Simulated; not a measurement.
# C5H7NO2 at 3 levels of theory: results, times and hardware

C5H7NO2 (SMILES COc1coc(C)n1) has 15 atoms, and is taken here as neutral and with spin multiplicity 1. A run at the CCSD(T)/def2-SVP level (147 basis functions) finished in 2.0 min, on 2 threads of an Intel Xeon at 2.5 GHz (Skylake/Cascade Lake). Every run below took under five minutes.

Neighbour distances: C–O 1.34 to 1.42 Å, C–N 1.31 to 1.37 Å, C–C 1.37 to 1.48 Å, C–H 1.08 to 1.10 Å. Single points, run with an electronic-structure code. Each one ran with 2 threads of an Intel Xeon at 2.5 GHz (Skylake/Cascade Lake).

| Method | Basis | Energy (hartree) | Correlation energy (hartree) | Wall time | Notes |
| --- | --- | --- | --- | --- | --- |
| MP2 | def2-TZVPP (346 functions) | −399.19052 | −1.47521 | 38 s | 8 frozen orbitals |
| CCSD(T) | def2-SVP (147 functions) | −398.54224 | −1.28486 | 2.0 min | 8 frozen orbitals |

No ratio is drawn from the two times, since the runs differ in settings.

Another geometry was used too. Neighbour distances: C–O 1.34 to 1.42 Å, C–N 1.30 to 1.37 Å, C–C 1.37 to 1.48 Å, C–H 1.07 to 1.09 Å. Single point, run with an electronic-structure code. Settings: def2-SVP (147 functions); no search from other starts. r²SCAN-D4 took 5.1 s on 2 threads of an Intel Xeon at 2.5 GHz (Skylake/Cascade Lake). Result: energy −399.40666 hartree, HOMO–LUMO gap 4.59 eV.

The CCSD(T)/def2-SVP run was launched with `dft run input.yaml --threads 2 --pin off --max-ram 5220MiB --events-out events.jsonl --progress --plain --runs-dir runs`.

Each time is the wall time of a single run on a host shared with other jobs, which makes it rough. The times of the program are those of a development build of December 2026. Unless noted, its times include a search for a lower state from other starts. The results hold for the settings shown, and need not be converged.
